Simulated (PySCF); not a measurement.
# The cost of calculations on B3Si2N4H11

B3Si2N4H11 (SMILES [SiH3]N([SiH3])B1NBNBN1) has 20 atoms, and is taken here as neutral and with spin multiplicity 1. An NMR calculation at the PBE0/pcSseg-1 level (222 basis functions) needed 83 s in PySCF, on 1 thread of an Arm Neoverse N1. Every run below took under five minutes.

Neighbour distances include: Si–N 1.75 Å, B–N 1.43 to 1.46 Å, Si–H 1.49 to 1.50 Å, N–H 1.01 Å. NMR calculations, computed with PySCF 2.14.0 (with in-house routines). Settings: pcSseg-1 (222 functions); density fitting. Hardware for each run: 1 thread of an Arm Neoverse N1.
- PBE0 (also field gradients): 83 s; mean H shielding 26.35 ppm, HOMO–LUMO gap 7.53 eV
- WP04: 76 s; mean H shielding 27.31 ppm, HOMO–LUMO gap 6.99 eV

No ratio is drawn from the two times, since the runs differ in settings.

Times are wall-clock times, each measured once on a host shared with other jobs, which makes it rough. Results belong to these settings; their convergence is not shown here.
